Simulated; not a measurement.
# The cost of calculations on C4H7BSSi

C4H7BSSi (SMILES B[SiH]1C=CC=C1S) has 14 atoms, and is taken here as neutral and with spin multiplicity 1. A run at the r²SCAN-D4/def2-SVP level (141 basis functions) needed 3.3 s, on 2 threads of an Intel Xeon Platinum 8259CL (Cascade Lake). Every run below took under ten seconds.

Neighbour distances include: C–S 1.75 Å, Si–C 1.89 to 1.91 Å, B–Si 1.95 Å, C–C 1.34 to 1.44 Å. Single points, computed with an electronic-structure code. Each one ran with 2 threads of an Intel Xeon Platinum 8259CL (Cascade Lake).
- r²SCAN-D4 (def2-SVP, 141 functions; no search from other starts): 3.3 s; energy −868.57673 hartree, HOMO–LUMO gap 1.70 eV
- HF (STO-3G, 50 functions): 0.48 s; energy −856.77322 hartree

No cost ratio is given, since the runs differ in settings.

The r²SCAN-D4/def2-SVP run was launched with `dft run input.yaml --threads 2 --pin off --max-ram 5220MiB --events-out events.jsonl --progress --plain --runs-dir runs`.

Times are wall-clock times, each measured once on a shared host, where other jobs can slow it. The times of the program are those of a development build of December 2026. Unless noted, its times include a search for a lower state from other starts. The results hold for the settings shown, and need not be converged.
